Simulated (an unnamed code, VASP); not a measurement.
# Timings for Na2WO4: PBE, HSE06 and more

The system is a crystal of composition Na2WO4. A run at the HSE06 level (14 atoms, 4×4×4 k mesh) finished in 68 s in the unnamed code, on one NVIDIA H100 GPU and 2 threads of an AMD EPYC 7R13 (Zen 3).

Cell: 14 atoms, space group Fd-3m, edges of 6.427 Å, angles of 60°, 13.41 Å³ per atom. Single points with forces, stress and bands on a path, computed with the unnamed code. Settings: no spin polarisation. Each run used one NVIDIA H100 GPU and 2 threads of an AMD EPYC 7R13 (Zen 3).

| Method | Basis | k mesh | Gap (eV) | Pressure (GPa) | Largest force (eV/Å) | Wall time | Notes |
| --- | --- | --- | --- | --- | --- | --- | --- |
| PBE | PAW, 420 eV | 6×6×6 | 5.16 | 4.5 | 0.463 | 3.7 s | also fields on a grid |
| r²SCAN | PAW, 500 eV | 6×6×6 | 5.71 | 0.0 | 0.001 | 4.2 s |  |
| HSE06 | PAW, 420 eV | 4×4×4 | 6.75 | −0.5 | 0.489 | 68 s |  |
| PBE0 | PAW, 420 eV | 4×4×4 | 7.49 | −0.6 | 0.477 | 64 s |  |

No ratio to PBE is drawn for r²SCAN, HSE06 or PBE0, since the runs differ in settings.

Starting cell: 14 atoms, space group Fd-3m, edges of 6.534 Å, angles of 60°, 14.09 Å³ per atom. Relaxations of cell and atoms, computed with VASP 6.6.1. Settings: a 4×4×4 k mesh; no spin polarisation.

| Method | Basis | Relaxed volume (Å³/atom) | Gap (eV) | Hardware |
| --- | --- | --- | --- | --- |
| PBEsol | PAW (Na_pv, O, W_sv), 600 eV | 13.52 | 4.95 | 1 MPI rank, Intel Xeon Platinum 8259CL (Cascade Lake) |
| r²SCAN | PAW (Na_pv, O, W_sv), 660 eV | 13.34 | 5.60 | 1 MPI rank, Intel Xeon |

Each step of the r²SCAN (VASP) run was launched with `mpirun -np 1 vasp_std > vasp.out`.

Times are wall-clock times, each measured once on a host shared with other jobs, which makes it rough. Other jobs may have used the GPU too. The times of the unnamed code are those of a development build of December 2026. Gaps are read on the k mesh, which can miss the band edges. Results belong to these settings; their convergence is not shown here.
